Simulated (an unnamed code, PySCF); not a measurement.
# The cost of calculations on CCuS2

CCuS2 has 4 atoms, and is taken here with a charge of +1 and with spin multiplicity 1. A run at the CCSD(T)/def2-TZVPPD level (206 basis functions) finished in 17 s in the unnamed code, on 4 threads of an Arm Neoverse V2.

Neighbour distances: Cu–S 2.20 Å, C–S 1.52 to 1.60 Å. Single points, computed with the unnamed code. Hardware for each run: 4 threads of an Arm Neoverse V2.

| Method | Basis | Energy (hartree) | Correlation energy (hartree) | HOMO–LUMO gap (eV) | Wall time | Notes |
| --- | --- | --- | --- | --- | --- | --- |
| PBE-D4 | def2-TZVPPD (206 functions) | −2474.18041 | – | – | 2.1 s |  |
| revPBE-D4 | def2-TZVPPD (206 functions) | −2474.56743 | – | – | 2.1 s |  |
| B97M-V | def2-TZVPPD (206 functions) | −2474.25513 | – | – | 7.0 s |  |
| r²SCAN-D4 | def2-TZVPPD (206 functions) | −2474.70968 | – | – | 3.7 s |  |
| HF | STO-3G (41 functions) | −2443.87802 | – | – | 1.1 s |  |
| B3LYP-D4 | def2-TZVPPD (206 functions) | −2474.88570 | – | – | 2.7 s |  |
| HSE06-D4 | def2-TZVPPD (206 functions) | −2474.21451 | – | – | 2.6 s |  |
| PBE0-D4 | def2-TZVPPD (206 functions) | −2474.23297 | – | 4.77 | 2.7 s |  |
| B2PLYP | def2-TZVPPD (206 functions) | −2474.24287 | – | – | 4.4 s | 20 frozen orbitals |
| MP2 | def2-QZVPPD (321 functions) | −2472.77501 | −1.03734 | – | 9.0 s | 20 frozen orbitals |
| CCSD(T) | def2-TZVPPD (206 functions) | −2472.64792 | −0.97354 | – | 17 s | 20 frozen orbitals |

With matching settings and hardware, PBE0-D4/def2-TZVPPD took about 1.3 times as long as PBE-D4/def2-TZVPPD, B2PLYP/def2-TZVPPD about 2.1 times and CCSD(T)/def2-TZVPPD about 7.9 times. No ratio to PBE-D4/def2-TZVPPD is drawn for MP2/def2-QZVPPD, since the runs differ in settings.

Another geometry was used too. Neighbour distances: Cu–S 2.23 Å, C–S 1.53 to 1.60 Å. Single points, computed with PySCF 2.14.0 (with in-house routines). Settings: def2-TZVP (150 functions); density fitting. Hardware for each run: 1 thread of an Arm Neoverse V2.

| Method | Energy (hartree) | HOMO–LUMO gap (eV) |
| --- | --- | --- |
| BLYP-D3(BJ) | −2474.90669 | 2.34 |
| M06-L | −2474.73396 | 3.08 |
| HSE06 | −2474.26978 | 3.94 |

The CCSD(T)/def2-TZVPPD run was launched with `dft run in.yaml --threads 4 --pin off --events-out ev --progress --plain --max-ram 9574MiB`.

Times are wall-clock times, each measured once on a host shared with other jobs, which makes it rough. The unnamed code was a development build of December 2026, and later builds may differ in speed. Unless noted, its times include a search for a lower state from other starts. The results hold for the settings shown, and need not be converged.
